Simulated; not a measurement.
# Timings for C8H24Sn3: PBE and PBE0

C8H24Sn3 has 35 atoms, and is taken here with a charge of −1 and with spin multiplicity 2. A run at the PBE0-D4/def2-SVP level (310 basis functions) needed 95 s, on 4 threads of an Arm Neoverse V2. Every run below took under five minutes.

Neighbour distances: Sn–Sn 2.79 Å, Sn–C 2.17 to 2.18 Å, C–H 1.10 Å. Single points, computed with an electronic-structure code. Settings: def2-SVP (310 functions); unrestricted; no search from other starts; core potential. Each one ran with 4 threads of an Arm Neoverse V2.
- PBE-D4 (started from an earlier run): 50 s; energy −961.48109 hartree
- PBE0-D4: 95 s; energy −961.58797 hartree

No cost ratio is given, since the runs differ in settings. The highest filled level lies above zero in at least one run, where the extra charge is then held only by the finite basis.

The PBE0-D4 run was launched with `dft run in.yaml --threads 4 --pin off --events-out ev --progress --plain --max-ram 6963MiB`.

Times are wall-clock times, each measured once on a host shared with other jobs, which makes it rough. The program was a development build of December 2026, and later builds may differ in speed. The results hold for the settings shown, and need not be converged.
